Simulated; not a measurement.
# AlH2F3 at 12 levels of theory: results, times and hardware

AlH2F3 has 6 atoms, and is taken here as neutral and with spin multiplicity 1. A run at the CCSD(T)/def2-TZVPP level (163 basis functions) took 13 s, on 2 threads of an Intel Xeon 6975P-C (Granite Rapids). Every run below took under a minute.

Neighbour distances: Al–F 1.65 to 2.04 Å, Al–H 1.57 Å, F–H 0.93 Å. Single points, run with an electronic-structure code. Each one ran with 2 threads of an Intel Xeon 6975P-C (Granite Rapids).

| Method | Basis | Energy (hartree) | Correlation energy (hartree) | HOMO–LUMO gap (eV) | Wall time | Notes |
| --- | --- | --- | --- | --- | --- | --- |
| BLYP-D4 | def2-TZVPP (163 functions) | −543.45869 | – | – | 0.80 s |  |
| PBE-D4 | def2-TZVPP (163 functions) | −543.04574 | – | – | 0.80 s |  |
| B97M-V | def2-TZVPP (163 functions) | −543.30504 | – | – | 2.5 s |  |
| r²SCAN-D4 | def2-TZVPP (163 functions) | −543.32348 | – | – | 1.4 s |  |
| HF | STO-3G (26 functions) | −534.35000 | – | – | 0.10 s |  |
| B3LYP-D4 | def2-TZVPP (163 functions) | −543.50346 | – | – | 1.1 s |  |
| PBE0-D4 | def2-TZVPP (163 functions) | −543.06888 | – | 8.57 | 1.1 s |  |
| ωB97M-V | def2-TZVPP (163 functions) | −543.38126 | – | – | 2.7 s |  |
| PBE-QIDH | def2-TZVPP (163 functions) | −542.95291 | – | – | 1.9 s | 8 frozen orbitals |
| MP2 | def2-QZVPP (301 functions) | −542.67157 | −0.93665 | – | 6.0 s | 8 frozen orbitals |
| RPA@PBE | def2-TZVPP (163 functions) | −542.95404 | −1.29230 | – | 1.9 s | 8 frozen orbitals |
| CCSD(T) | def2-TZVPP (163 functions) | −542.59776 | −0.88574 | – | 13 s | 8 frozen orbitals |

At the same numerical settings on the same kind of machine, PBE-QIDH/def2-TZVPP took about 0.76 times as long as B97M-V/def2-TZVPP, RPA@PBE/def2-TZVPP about 0.74 times and CCSD(T)/def2-TZVPP about 5.2 times. A ratio under one can come from fewer iterations or a quieter host. No ratio to B97M-V/def2-TZVPP is drawn for MP2/def2-QZVPP, since the runs differ in settings.

The CCSD(T)/def2-TZVPP run was launched with `dft run in.yaml --threads 2 --pin off --events-out ev --progress --plain --max-ram 4352MiB`.

Times are wall-clock times, each measured once on a host shared with other jobs, which makes it rough. The times of the program are those of a development build of December 2026. Unless noted, its times include a search for a lower state from other starts. The results hold for the settings shown, and need not be converged.
